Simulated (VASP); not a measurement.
# How long does HSE06 take for Ga5Al3Sb8?

The system is an interface cell of composition Ga5Al3Sb8. A run at the HSE06 level (16 atoms, 4×3×1 k mesh) needed 34 min in VASP, on one NVIDIA H100 GPU and 4 MPI ranks on an AMD EPYC 7R13 (Zen 3).

Cell: 16 atoms, edges of 4.354, 6.157 and 17.287 Å, angles of 90°. Single points with forces and stress, run with VASP 6.6.1. Settings: plane waves to 400 eV with PAW (Al, Ga_d, Sb); no spin polarisation.
- PBEsol (6×4×2 mesh): 8.9 min with 1 MPI rank on an AMD EPYC (Zen 5); gap 0.39 eV, largest force 0.019 eV/Å
- HSE06 (4×3×1 mesh; PRECFOCK = Fast): 34 min on one NVIDIA H100 GPU and 4 MPI ranks on an AMD EPYC 7R13 (Zen 3); gap 1.23 eV, largest force 0.049 eV/Å

No ratio is drawn from the two times, since the runs differ in hardware and settings. The time of HSE06 includes a first step with PBE, which took 55 s. A busy host probably lengthened the run of HSE06.

Each step of the HSE06 run was launched with `mpirun -np 4 vasp_std > vasp.out`.

Each time is the wall time of a single run on a shared host, where other jobs can slow it. Other jobs may have used the GPU too. Gaps lie between the cell's highest filled and lowest empty level on the k mesh. The results hold for the settings shown, and need not be converged.
